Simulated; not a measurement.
# How long does r²SCAN take for RbAu?

The system is a crystal of composition RbAu. A relaxation of cell and atoms at the r²SCAN+rVV10 level (4 atoms, 6×6×6 k mesh) took 99 s, on 2 threads of an Arm Neoverse V2. Every run below took under ten minutes.

Starting cell: 4 atoms, space group Cmcm, edges of 6.513, 6.513 and 4.761 Å, angles of 90°, 90° and 136.8°, 34.57 Å³ per atom. Relaxation of cell and atoms, computed with an electronic-structure code. Further output: fields on a grid. Settings: plane waves to 500 eV with PAW; a 6×6×6 k mesh; no spin polarisation. r²SCAN+rVV10 took 99 s on 2 threads of an Arm Neoverse V2. Result: relaxed volume 34.58 Å³/atom, gap 0.41 eV.

Starting cell: 4 atoms, space group Cmc2_1, edges of 4.597, 4.597 and 7.509 Å, angles of 90°, 90° and 119.4°, 34.58 Å³ per atom. Relaxation of cell and atoms, run with an electronic-structure code. Further output: fields on a grid. Settings: plane waves to 420 eV with PAW; a 6×6×4 k mesh; no spin polarisation. PBEsol took 5.9 min on 2 threads of an Arm Neoverse N1. Result: relaxed volume 50.87 Å³/atom, gap 2.81 eV.

The r²SCAN+rVV10 run was launched with `dft run input.yaml --threads 2 --pin off --max-ram 2211MiB --backend cpu --events-out ev --progress --plain --runs-dir out`.

Times are wall-clock times, each measured once on a shared host, where other jobs can slow it. The times of the program are those of a development build of December 2026. Gaps are read on the k mesh, which can miss the band edges. Results belong to these settings; their convergence is not shown here.
